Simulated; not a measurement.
What PBE and B3LYP cost for BH2Cl2

BH2Cl2 has 5 atoms, and is taken here as neutral and with spin multiplicity 2. A geometry optimisation at the B3LYP/6-31G* level (57 basis functions) finished in 2.6 min, on 1 thread of an Arm Neoverse V1. Every run below took under five minutes.

Neighbour distances at the start: Cl–Cl 2.07 Å, B–H 1.18 Å. No bond of normal length joins BH2 and Cl2, which come within 3.05 Å. Geometry optimisation, computed with an electronic-structure code. Settings: 6-31G* (57 functions); unrestricted. B3LYP took 2.6 min on 1 thread of an Arm Neoverse V1. Result: energy −946.41214 hartree, dipole 2.47 D.

Neighbour distances at the start: Cl–Cl 2.07 Å, B–H 1.21 Å. No bond of normal length joins BH2 and Cl2, which come within 3.04 Å. Geometry optimisation, computed with an electronic-structure code. Settings: def2-SVP (60 functions); unrestricted. PBE-D4 took 61 s on 1 thread of an Arm Neoverse V1. Result: energy −945.67293 hartree, dipole 2.56 D.

The B3LYP/6-31G* run was launched with:
    dft run input.yaml --threads 1 --pin off --max-ram 2048MiB --backend cpu --events-out ev --progress --plain --runs-dir out

Times are wall-clock times, each measured once on a host shared with other jobs, which makes it rough. The times of the program are those of a development build of December 2026. Unless noted, its times include a search for a lower state from other starts. Results belong to these settings; their convergence is not shown here.
